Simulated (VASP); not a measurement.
# BeNi3 at 2 levels of theory: results, times and hardware

The system is a crystal of composition BeNi3. A relaxation of cell and atoms at the r²SCAN level (4 atoms, 4×4×4 k mesh) finished in 4.0 min in VASP, with 1 MPI rank on an Intel Xeon. Every run below took under five minutes.

Starting cell: 4 atoms, space group Pm-3m, edges of 3.419 Å, angles of 90°, 9.99 Å³ per atom. Relaxations of cell and atoms, computed with VASP 6.6.1. Further output: populations. Settings: spin-polarised.

| Method | Basis | k mesh | Relaxed volume (Å³/atom) | Gap (eV) | Net moment (μB) | Wall time | Hardware |
| --- | --- | --- | --- | --- | --- | --- | --- |
| PBEsol | PAW (Be, Ni), 600 eV | 6×6×6 | 9.71 | none | 0.99 | 2.1 min | 1 MPI rank, AMD EPYC 7R43 (Zen 3) |
| r²SCAN | PAW (Be, Ni), 660 eV | 4×4×4 | 9.80 | none | 1.35 | 4.0 min | 1 MPI rank, Intel Xeon |

No cost ratio is given, since the runs differ in hardware and settings. The time of r²SCAN includes a first relaxation with PBE, which took 48 s.

Each step of the r²SCAN run was launched with `mpirun -np 1 vasp_std > vasp.out`.

Times are wall-clock times, each measured once on a host shared with other jobs, which makes it rough. The 4×4×4 mesh is coarse, and a denser one would cost more. The results hold for the settings shown, and need not be converged.
